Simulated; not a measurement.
# What ωB97 and PBE0 cost for CH4FOSi

CH4FOSi has 8 atoms, and is taken here with a charge of −1 and with spin multiplicity 1. A run at the PBE0/def2-TZVPD level (196 basis functions) needed 9.9 s, on 2 threads of an AMD EPYC (Zen 3). Every run below took under a minute.

Neighbour distances include: Si–F 1.64 Å, Si–O 1.66 Å, Si–C 1.87 Å, O–H 0.96 Å. Single point, run with an electronic-structure code. Settings: def2-TZVPD (196 functions); no search from other starts. PBE0 took 9.9 s on 2 threads of an AMD EPYC (Zen 3). Result: energy −504.93227 hartree.

Another geometry was used too. Neighbour distances include: Si–F 1.61 Å, Si–O 1.64 Å, Si–C 1.86 Å, O–H 0.96 Å. Single point, computed with an electronic-structure code. Settings: aug-cc-pVDZ (132 functions); density fitting; scalar-relativistic. ωB97 took 2.4 s on 4 threads of an Arm Neoverse V2. Result: energy −505.82074 hartree.

The PBE0/def2-TZVPD run was launched with `dft run input.yaml --threads 2 --pin off --max-ram 4350MiB --events-out events.jsonl --progress --plain --runs-dir runs`.

Times are wall-clock times, each measured once on a host shared with other jobs, which makes it rough. The program was a development build of December 2026, and later builds may differ in speed. Unless noted, its times include a search for a lower state from other starts. Results belong to these settings; their convergence is not shown here.
